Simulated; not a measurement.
# The cost of calculations on Sn3Te2

Sn3Te2 has 5 atoms, and is taken here as neutral and with spin multiplicity 1. A run at the CCSD(T)/def2-SVP level (130 basis functions) finished in 67 s, on 4 threads of an Arm Neoverse V1, building on an earlier run. Every run below took under five minutes.

Neighbour distances: Sn–Te 2.80 to 2.98 Å, Sn–Sn 2.95 to 3.12 Å. Single points, computed with an electronic-structure code. Settings: no search from other starts; core potential; started from an earlier run. Hardware for each run: 4 threads of an Arm Neoverse V1.

| Method | Basis | Energy (hartree) | Correlation energy (hartree) | HOMO–LUMO gap (eV) | Dipole (D) | Wall time | Notes |
| --- | --- | --- | --- | --- | --- | --- | --- |
| BLYP-D4 | def2-TZVP (250 functions) | −1178.94651 | – | 0.54 | – | 6.5 s |  |
| PBE-D4 | def2-TZVP (250 functions) | −1179.18361 | – | 0.58 | 2.23 | 6.5 s | also forces |
| r²SCAN-D4 | def2-TZVP (250 functions) | −1179.62822 | – | 0.75 | – | 11 s |  |
| PBE0-D4 | def2-TZVP (250 functions) | −1179.22777 | – | 1.89 | – | 14 s |  |
| B2PLYP | def2-TZVP (250 functions) | −1178.19828 | – | – | – | 21 s | 20 frozen orbitals |
| MP2 | def2-TZVP (250 functions) | −1176.12048 | −1.88624 | – | – | 18 s | 20 frozen orbitals |
| CCSD(T) | def2-SVP (130 functions) | −1174.78455 | −0.58954 | – | – | 67 s | 20 frozen orbitals |

No ratio to PBE-D4/def2-TZVP is drawn for the higher levels, since the runs differ in settings.

The CCSD(T)/def2-SVP run was launched with `dft run in.yaml --threads 4 --pin off --events-out ev --progress --plain --max-ram 4787MiB`.

Each time is the wall time of a single run on a shared host, where other jobs can slow it. The program was a development build of December 2026, and later builds may differ in speed. The results hold for the settings shown, and need not be converged.
